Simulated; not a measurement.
# What PBE and CCSD(T) cost for B3F3

B3F3 has 6 atoms, and is taken here as neutral and with spin multiplicity 1. A run at the CCSD(T)/def2-TZVPP level (186 basis functions) finished in 34 s, on 4 threads of an Intel Xeon Platinum 8259CL (Cascade Lake), building on an earlier run.

Neighbour distances: B–F 1.28 to 1.35 Å, B–B 1.56 Å. Single points, run with an electronic-structure code. Settings: no search from other starts. Hardware for each run: 4 threads of an Intel Xeon Platinum 8259CL (Cascade Lake).

| Method | Basis | Energy (hartree) | Correlation energy (hartree) | HOMO–LUMO gap (eV) | Dipole (D) | Wall time | Notes |
| --- | --- | --- | --- | --- | --- | --- | --- |
| PBE-D4 | def2-TZVP (186 functions) | −373.88578 | – | 1.04 | 1.90 | 1.4 s | started from an earlier run; also forces |
| revPBE-D4 | def2-TZVP (186 functions) | −374.16968 | – | 1.07 | – | 1.2 s | started from an earlier run |
| r²SCAN-D4 | def2-TZVP (186 functions) | −374.10794 | – | 1.37 | – | 2.2 s | started from an earlier run |
| HF | STO-3G (30 functions) | −367.21557 | – | 9.32 | – | 0.15 s |  |
| HSE06 | def2-TZVPP (186 functions) | −373.86828 | – | – | 1.90 | 2.2 s | also forces |
| PBE0-D4 | def2-TZVP (186 functions) | −373.88821 | – | 2.94 | – | 1.8 s | started from an earlier run |
| B2PLYP | def2-TZVP (186 functions) | −374.04764 | – | – | – | 2.9 s | 6 frozen orbitals; started from an earlier run |
| MP2 | def2-TZVP (186 functions) | −373.56927 | −1.01374 | – | – | 2.3 s | 6 frozen orbitals; started from an earlier run |
| RPA@PBE | def2-TZVP (186 functions) | −374.04617 | −1.56195 | – | – | 3.0 s | 6 frozen orbitals; started from an earlier run |
| CCSD(T) | def2-TZVPP (186 functions) | −373.62105 | −1.06551 | – | – | 34 s | 6 frozen orbitals; started from an earlier run |

No ratio to PBE-D4/def2-TZVP is drawn for the higher levels, since the runs differ in settings.

The CCSD(T)/def2-TZVPP run was launched with `dft run in.yaml --threads 4 --pin off --events-out ev --progress --plain --max-ram 8704MiB`.

Each time is the wall time of a single run on a shared host, where other jobs can slow it. The times of the program are those of a development build of December 2026. The results hold for the settings shown, and need not be converged.
